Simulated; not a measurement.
# The cost of calculations on C4H6Br2CuN2

C4H6Br2CuN2 has 15 atoms, and is taken here with a charge of +1 and with spin multiplicity 1. A run at the B2PLYP/def2-TZVP level (363 basis functions) needed 26 s, on 4 threads of an Arm Neoverse V2, building on an earlier run.

Neighbour distances include: Cu–Br 2.35 Å, Cu–N 2.03 to 2.04 Å, C–N 1.17 Å, C–C 1.45 Å. Single points, computed with an electronic-structure code. Settings: def2-TZVP (363 functions); no search from other starts. Each one ran with 4 threads of an Arm Neoverse V2.
- PBE-D4 (started from an earlier run): 6.5 s; energy −7052.93729 hartree, HOMO–LUMO gap 0.12 eV
- PBE0-D4: 19 s; energy −7053.09386 hartree, HOMO–LUMO gap 1.96 eV
- B2PLYP (33 frozen orbitals; started from an earlier run): 26 s; energy −7052.97659 hartree

No ratio to PBE-D4 is drawn for PBE0-D4 or B2PLYP, because of different settings or a start from an earlier run.

The B2PLYP run was launched with `dft run in.yaml --threads 4 --pin off --events-out ev --progress --plain --max-ram 6963MiB`.

Times are wall-clock times, each measured once on a host shared with other jobs, which makes it rough. The times of the program are those of a development build of December 2026. The results hold for the settings shown, and need not be converged.
